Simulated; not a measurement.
# ZnSiH4O at 2 levels of theory: results, times and hardware

ZnSiH4O has 7 atoms, and is taken here as neutral and with spin multiplicity 1. A run at the r²SCAN-D4/def2-SVP level (83 basis functions) took 6.3 s, on 1 thread of an Intel Xeon at 2.5 GHz (Skylake/Cascade Lake). Every run below took under a minute.

Neighbour distances include: Zn–Si 2.61 Å, Zn–O 2.30 Å, Si–O 1.63 Å, Zn–H 1.51 to 1.52 Å. Single points, run with an electronic-structure code. Each run used 1 thread of an Intel Xeon at 2.5 GHz (Skylake/Cascade Lake).
- r²SCAN-D4 (def2-SVP, 83 functions; no search from other starts): 6.3 s; energy −2145.96076 hartree
- HF (STO-3G, 36 functions): 15 s; energy −2118.85718 hartree

No ratio is drawn from the two times, since the runs differ in settings. A busy host probably lengthened the run of HF/STO-3G.

The r²SCAN-D4/def2-SVP run was launched with `dft run input.yaml --threads 1 --pin off --max-ram 2610MiB --events-out events.jsonl --progress --plain --runs-dir runs`.

Times are wall-clock times, each measured once on a host shared with other jobs, which makes it rough. The times of the program are those of a development build of December 2026. Unless noted, its times include a search for a lower state from other starts. The results hold for the settings shown, and need not be converged.
